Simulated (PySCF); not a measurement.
# What BHandHLYP and WP04 cost for C6H8O2S

C6H8O2S (SMILES O=CC1CCC=CS1=O) has 17 atoms, and is taken here as neutral and with spin multiplicity 1. A TDDFT calculation at the WP04/def2-SVP level (170 basis functions) needed 19 s in PySCF, on 1 thread of an Intel Xeon 6975P-C (Granite Rapids). Every run below took under a minute.

Neighbour distances include: S–O 1.46 Å, C–S 1.81 to 1.89 Å, C–O 1.20 Å, C–C 1.32 to 1.52 Å. TDDFT calculation with polarisability, run with PySCF 2.14.0 (with in-house routines). Settings: def2-SVP (170 functions); density fitting. WP04 (6 singlets and 5 triplets; Tamm–Dancoff) took 19 s on 1 thread of an Intel Xeon 6975P-C (Granite Rapids). Result: lowest singlet excitation 4.10 eV, HOMO–LUMO gap 4.46 eV.

The geometry is the same as above. NMR calculation, computed with PySCF 2.14.0 (with in-house routines). Settings: STO-3G (57 functions); density fitting. BHandHLYP took 4.8 s on 1 thread of an Intel Xeon 6975P-C (Granite Rapids). Result: mean C shielding 157.8 ppm, mean H shielding 29.10 ppm, HOMO–LUMO gap 7.37 eV.

Times are wall-clock times, each measured once on a host shared with other jobs, which makes it rough. Results belong to these settings; their convergence is not shown here.
